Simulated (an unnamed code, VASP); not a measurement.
# Timings for Ir14: r²SCAN

The system is an interface cell of composition Ir14. A relaxation of the atoms and part of the cell at the r²SCAN level (14 atoms, 14×6×6 k mesh) needed 14 min in the unnamed code, on 4 threads of an Intel Xeon 6975P-C (Granite Rapids).

Starting cell: 14 atoms, edges of 2.719, 8.156 and 10.735 Å, angles of 90°. Relaxation of the atoms and part of the cell, run with the unnamed code. Further output: fields on a grid. Settings: plane waves to 500 eV with PAW (an earlier set); a 14×6×6 k mesh; no spin polarisation. r²SCAN took 14 min on 4 threads of an Intel Xeon 6975P-C (Granite Rapids). Result: no gap.

Another structure of this composition: 14 atoms, edges of 2.737, 8.210 and 10.805 Å, angles of 90°. Single point with forces and stress, run with VASP 6.6.1. Settings: plane waves to 400 eV with PAW (Ir); a 14×6×6 k mesh; no spin polarisation; PBE. Result: no gap, largest force 3.216 eV/Å.

The forces show that the atoms are well away from equilibrium.

The r²SCAN run was launched with `dft run input.yaml --threads 4 --pin off --max-ram 12288MiB --backend cpu --events-out ev --progress --plain --runs-dir out`.

Each time is the wall time of a single run on a host shared with other jobs, which makes it rough. The unnamed code was a development build of December 2026, and later builds may differ in speed. Results belong to these settings; their convergence is not shown here.
